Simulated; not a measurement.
The cost of calculations on C3H8N2Si3

C3H8N2Si3 (SMILES N#C[SiH](C#C[SiH3])N[SiH3]) has 16 atoms, and is taken here as neutral and with spin multiplicity 1. A run at the r²SCAN-D4/def2-SVP level (164 basis functions) took 2.5 s, on 4 threads of an Arm Neoverse V2.

Neighbour distances include: Si–N 1.73 to 1.74 Å, Si–C 1.85 to 1.87 Å, C–N 1.14 Å, C–C 1.21 Å. Single points, run with an electronic-structure code. Hardware for each run: 4 threads of an Arm Neoverse V2.

Method     Basis                     Energy (hartree)  Wall time  Notes
r²SCAN-D4  def2-SVP (164 functions)  −1096.43501       2.5 s      no search from other starts
HF         STO-3G (60 functions)     −1081.16975       0.24 s

No cost ratio is given, since the runs differ in settings.

The r²SCAN-D4/def2-SVP run was launched with:
    dft run input.yaml --threads 4 --pin off --max-ram 7830MiB --events-out events.jsonl --progress --plain --runs-dir runs

Each time is the wall time of a single run on a host shared with other jobs, which makes it rough. The program was a development build of December 2026, and later builds may differ in speed. Unless noted, its times include a search for a lower state from other starts. The results hold for the settings shown, and need not be converged.
